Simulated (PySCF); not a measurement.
Timings for C3H11OPSi: OPBE, PBE0 and more

C3H11OPSi (SMILES COCCP[SiH3]) has 17 atoms, and is taken here as neutral and with spin multiplicity 1. An NMR calculation at the PBE0/pcSseg-1 level (171 basis functions) finished in 20 s in PySCF, on 1 thread of an Intel Xeon Platinum 8488C (Sapphire Rapids). Every run below took under a minute.

Neighbour distances include: Si–P 2.24 Å, C–P 1.87 Å, C–O 1.40 to 1.41 Å, C–C 1.52 Å. NMR calculations, run with PySCF 2.14.0 (with in-house routines). Settings: density fitting. Each run used 1 thread of an Intel Xeon Platinum 8488C (Sapphire Rapids).

Method  Basis                     Mean C shielding (ppm)  Mean H shielding (ppm)  HOMO–LUMO gap (eV)  Wall time  Notes
OPBE    pcSseg-1 (171 functions)  135.1                   28.33                   5.49                32 s       also field gradients
B3LYP   6-31G (84 functions)      145.7                   29.87                   7.09                9.8 s      also field gradients
PBE0    pcSseg-1 (171 functions)  133.9                   28.45                   7.30                20 s

No ratio to OPBE/pcSseg-1 is drawn for B3LYP/6-31G or PBE0/pcSseg-1, since the runs differ in settings.

Each time is the wall time of a single run on a host shared with other jobs, which makes it rough. Results belong to these settings; their convergence is not shown here.
